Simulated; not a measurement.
What PBE and CCSD(T) cost for HS2O

HS2O (SMILES [O]SS) has 4 atoms, and is taken here as neutral and with spin multiplicity 2. A run at the CCSD(T)/def2-TZVPP level (129 basis functions) finished in 26 s, on 2 threads of an Arm Neoverse V2. Every run below took under a minute.

Neighbour distances: S–S 2.08 Å, S–O 1.48 Å, S–H 1.35 Å. Single points, computed with an electronic-structure code. Settings: def2-TZVPP (129 functions); unrestricted. Hardware for each run: 2 threads of an Arm Neoverse V2.

Method     Energy (hartree)  Correlation energy (hartree)  Wall time  Notes
PBE-D4     −871.83468        –                             1.3 s
r²SCAN-D4  −872.15285        –                             3.0 s
B3LYP-D4   −872.27652        –                             1.8 s
PBE0-D4    −871.88389        –                             1.8 s
ωB97M-V    −872.17054        –                             7.0 s
CCSD(T)    −871.15629        −0.62928                      26 s       11 frozen orbitals

No ratio to PBE-D4 is drawn for the higher levels, because of different settings or searches for a lower state.

The CCSD(T) run was launched with:
    dft run in.yaml --threads 2 --pin off --events-out ev --progress --plain --max-ram 4352MiB

Times are wall-clock times, each measured once on a shared host, where other jobs can slow it. The program was a development build of December 2026, and later builds may differ in speed. Unless noted, its times include a search for a lower state from other starts. The results hold for the settings shown, and need not be converged.
